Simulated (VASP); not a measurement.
# RbBr: results and run times by method

The system is RbBr in a periodic box. A run at the B3LYP-D3(BJ) level (2 atoms, 1×1×1 k mesh) took 3.9 min in VASP, with 1 MPI rank on an Intel Xeon 6975P-C (Granite Rapids). Every run below took under ten minutes.

Cell: 2 atoms, edges of 9.000, 9.000 and 12.000 Å, angles of 90°. Single points with forces and stress, computed with VASP 6.6.1. Settings: plane waves to 520 eV with PAW (Br, Rb_sv); a 1×1×1 k mesh; no spin polarisation. Each one ran with 1 MPI rank on an Intel Xeon 6975P-C (Granite Rapids).
- PBE: 43 s; gap 2.75 eV, largest force 0.070 eV/Å
- B3LYP-D3(BJ) (PRECFOCK = Fast; also fields on a grid): 3.9 min; gap 3.96 eV, largest force 0.181 eV/Å

No ratio is drawn from the two times, since the runs differ in settings. From PBE to B3LYP-D3(BJ) the gap goes from 2.75 to 3.96 eV. The time of B3LYP-D3(BJ) includes a first step with PBE, which took 40 s.

The starting cell is the same as above. Relaxation of the atoms, computed with VASP 6.6.1. Settings: plane waves to 520 eV with PAW (Br, Rb_sv); a 1×1×1 k mesh; no spin polarisation. r²SCAN-D3(BJ) took 8.7 min with 1 MPI rank on an Intel Xeon 6975P-C (Granite Rapids). Result: gap 3.60 eV.

Each step of the B3LYP-D3(BJ) run was launched with `mpirun -np 1 vasp_gam > vasp.out`.

Each time is the wall time of a single run on a shared host, where other jobs can slow it. Gaps lie between the cell's highest filled and lowest empty level on the k mesh. Results belong to these settings; their convergence is not shown here.
